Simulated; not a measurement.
# Timings for C6O6Ta: PBE, MP2 and more

C6O6Ta has 13 atoms, and is taken here with a charge of −1 and with spin multiplicity 1. A run at the MP2/def2-SVPD level (293 basis functions) finished in 11 s, on 4 threads of an Intel Xeon Platinum 8581C (Emerald Rapids), building on an earlier run. Every run below took under a minute.

Neighbour distances: Ta–C 2.13 Å, C–O 1.17 Å. Single points, computed with an electronic-structure code. Settings: no search from other starts; core potential; started from an earlier run. Each one ran with 4 threads of an Intel Xeon Platinum 8581C (Emerald Rapids).

| Method | Basis | Energy (hartree) | Correlation energy (hartree) | HOMO–LUMO gap (eV) | Wall time | Notes |
| --- | --- | --- | --- | --- | --- | --- |
| PBE-D4 | def2-TZVPD (505 functions) | −736.83987 | – | 2.60 | 10 s | also forces |
| revPBE-D4 | def2-TZVPD (505 functions) | −737.43206 | – | 2.61 | 9.0 s |  |
| B97M-V | def2-TZVPD (505 functions) | −737.36978 | – | 2.71 | 27 s |  |
| r²SCAN-D4 | def2-TZVPD (505 functions) | −737.19650 | – | 2.79 | 14 s |  |
| PBE0-D4 | def2-TZVPD (505 functions) | −736.72418 | – | 4.04 | 19 s |  |
| MP2 | def2-SVPD (293 functions) | −734.69217 | −2.34267 | – | 11 s | 12 frozen orbitals |

No ratio to PBE-D4/def2-TZVPD is drawn for the higher levels, since the runs differ in settings.

The MP2/def2-SVPD run was launched with `dft run in.yaml --threads 4 --pin off --events-out ev --progress --plain --max-ram 6963MiB`.

Times are wall-clock times, each measured once on a host shared with other jobs, which makes it rough. The program was a development build of December 2026, and later builds may differ in speed. The results hold for the settings shown, and need not be converged.
